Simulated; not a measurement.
Timings for RuN: PBE, CCSD(T) and more

RuN has 2 atoms, and is taken here as neutral and with spin multiplicity 4, which need not be its ground state. A run at the CCSD(T)/def2-QZVPP level (145 basis functions) needed 38 s, on one NVIDIA H100 GPU and 2 threads of an AMD EPYC 7R13 (Zen 3).

Neighbour distances: Ru–N 1.54 Å. Single points, run with an electronic-structure code. Settings: unrestricted; core potential.

Method    Basis                       Energy (hartree)  Correlation energy (hartree)  Dipole (D)  Wall time  Hardware                                            Notes
PBE       def2-SVP (45 functions)     −149.43730        –                             –           11 s       1 thread, Arm Neoverse V2
B97M-V    def2-SVP (45 functions)     −149.44304        –                             –           36 s       1 thread, Arm Neoverse V2
r²SCAN    def2-SVP (45 functions)     −149.47695        –                             2.05        20 s       1 thread, Arm Neoverse V2                           also forces
HF        def2-SVP (45 functions)     −148.37364        –                             –           2.3 s      1 thread, Arm Neoverse V2
B3LYP     def2-SVP (45 functions)     −149.48982        –                             –           3.0 s      1 thread, Arm Neoverse V2
PBE0      def2-SVP (45 functions)     −149.38142        –                             2.16        4.2 s      1 thread, Arm Neoverse V2                           also forces
ωB97X-V   def2-SVP (45 functions)     −149.38007        –                             –           18 s       1 thread, Arm Neoverse V2
B2PLYP    def2-SVP (45 functions)     −149.21168        –                             –           6.0 s      1 thread, Arm Neoverse V2                           5 frozen orbitals
RPA@PBE   def2-SVP (45 functions)     −148.88589        −0.54926                      –           15 s       1 thread, Arm Neoverse V2                           5 frozen orbitals
CCSD(T)   def2-TZVPP (87 functions)   −148.95579        −0.48137                      –           40 s       1 × NVIDIA H100 + 2 threads, AMD EPYC 7R13 (Zen 3)  5 frozen orbitals
CCSD(T)   def2-QZVPP (145 functions)  −148.98789        −0.50759                      –           38 s       1 × NVIDIA H100 + 2 threads, AMD EPYC 7R13 (Zen 3)  5 frozen orbitals
CCSDT(Q)  def2-SVP (45 functions)     −148.76160        −0.38796                      –           68 s       1 thread, Arm Neoverse V2                           5 frozen orbitals

No ratio to PBE/def2-SVP is drawn for the higher levels, because of different hardware or settings or searches for a lower state. ⟨S²⟩ of the unrestricted determinant reaches 4.20, against 3.75 for a pure spin state. The T1 diagnostic reaches 0.078, so coupled cluster is less dependable here than usual.

The CCSD(T)/def2-QZVPP run was launched with:
    dft run in.yaml --threads 2 --pin off --events-out ev --progress --plain --max-ram 23808MiB --backend cuda --devices 0, --max-vram 18GiB

Times are wall-clock times, each measured once on a shared host, where other jobs can slow it. Other jobs may have used the GPU too. The times of the program are those of a development build of December 2026. Unless noted, its times include a search for a lower state from other starts. The results hold for the settings shown, and need not be converged.
